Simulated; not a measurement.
# How long does ωB97M-V take for SiNH4O3?

SiNH4O3 (SMILES [NH][Si](O)(O)O) has 9 atoms, and is taken here as neutral and with spin multiplicity 4, which need not be its ground state. A run at the ωB97M-V/cc-pVDZ level (94 basis functions) needed 9.5 s, on 4 threads of an Arm Neoverse V2.

Neighbour distances: Si–O 1.63 to 1.64 Å, Si–N 1.74 Å, O–H 0.96 Å, N–H 1.02 Å. Single points with forces, computed with an electronic-structure code. Settings: unrestricted. Hardware for each run: 4 threads of an Arm Neoverse V2.

| Method | Basis | Energy (hartree) | Dipole (D) | Wall time |
| --- | --- | --- | --- | --- |
| B3LYP5 | ANO-RCC-VTZP (210 functions) | −572.98438 | 1.04 | 20 s |
| ωB97M-V | cc-pVDZ (94 functions) | −572.02944 | 3.12 | 9.5 s |

No cost ratio is given, since the runs differ in settings.

The ωB97M-V/cc-pVDZ run was launched with `dft run in.yaml --threads 4 --pin off --events-out ev --progress --plain --max-ram 10444MiB`.

Each time is the wall time of a single run on a shared host, where other jobs can slow it. The program was a development build of December 2026, and later builds may differ in speed. Unless noted, its times include a search for a lower state from other starts. Results belong to these settings; their convergence is not shown here.
